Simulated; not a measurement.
# Be2CdO3: results and run times by method

The system is a crystal of composition Be2CdO3. A run at the r²SCAN level (12 atoms, 6×6×6 k mesh) took 57 s, on 1 thread of an Intel Xeon Platinum 8259CL (Cascade Lake). Every run below took under a minute.

Cell: 12 atoms, space group Cmc2_1, edges of 5.235, 5.235 and 4.727 Å, angles of 90°, 90° and 59.4°, 9.30 Å³ per atom. Single points, computed with an electronic-structure code. Settings: a 6×6×6 k mesh; no spin polarisation. Each one ran with 1 thread of an Intel Xeon Platinum 8259CL (Cascade Lake).

| Method | Basis | Gap (eV) | Pressure (GPa) | Largest force (eV/Å) | Wall time | Notes |
| --- | --- | --- | --- | --- | --- | --- |
| PBE | PAW, 420 eV | 2.00 | – | – | 37 s | started from an earlier run; also analysis of states |
| r²SCAN | PAW, 500 eV | 2.48 | −5.0 | 0.055 | 57 s | also forces and stress |

No cost ratio is given, since the runs differ in settings.

The r²SCAN run was launched with `dft run input.yaml --threads 1 --pin off --max-ram 2560MiB --backend cpu --events-out ev --progress --plain --runs-dir out`.

Each time is the wall time of a single run on a host shared with other jobs, which makes it rough. The times of the program are those of a development build of December 2026. Gaps are read on the k mesh, which can miss the band edges. The results hold for the settings shown, and need not be converged.
